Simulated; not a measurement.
# How long does r²SCAN take for C5H4FOS?

C5H4FOS (SMILES C=C(F)c1cs[cH+]o1) has 12 atoms, and is taken here with a charge of +1 and with spin multiplicity 1. A run at the r²SCAN-D4/def2-SVP level (136 basis functions) took 2.0 s, on 4 threads of an Arm Neoverse V1.

Neighbour distances include: C–S 1.68 to 1.71 Å, C–F 1.34 Å, C–O 1.30 to 1.34 Å, C–C 1.33 to 1.46 Å. Single points, computed with an electronic-structure code. Hardware for each run: 4 threads of an Arm Neoverse V1.

| Method | Basis | Energy (hartree) | Wall time | Notes |
| --- | --- | --- | --- | --- |
| r²SCAN-D4 | def2-SVP (136 functions) | −765.25394 | 2.0 s | no search from other starts |
| HF | STO-3G (48 functions) | −754.17256 | 0.20 s |  |

No cost ratio is given, since the runs differ in settings.

The r²SCAN-D4/def2-SVP run was launched with `dft run input.yaml --threads 4 --pin off --max-ram 7830MiB --events-out events.jsonl --progress --plain --runs-dir runs`.

Each time is the wall time of a single run on a shared host, where other jobs can slow it. The program was a development build of December 2026, and later builds may differ in speed. Unless noted, its times include a search for a lower state from other starts. Results belong to these settings; their convergence is not shown here.
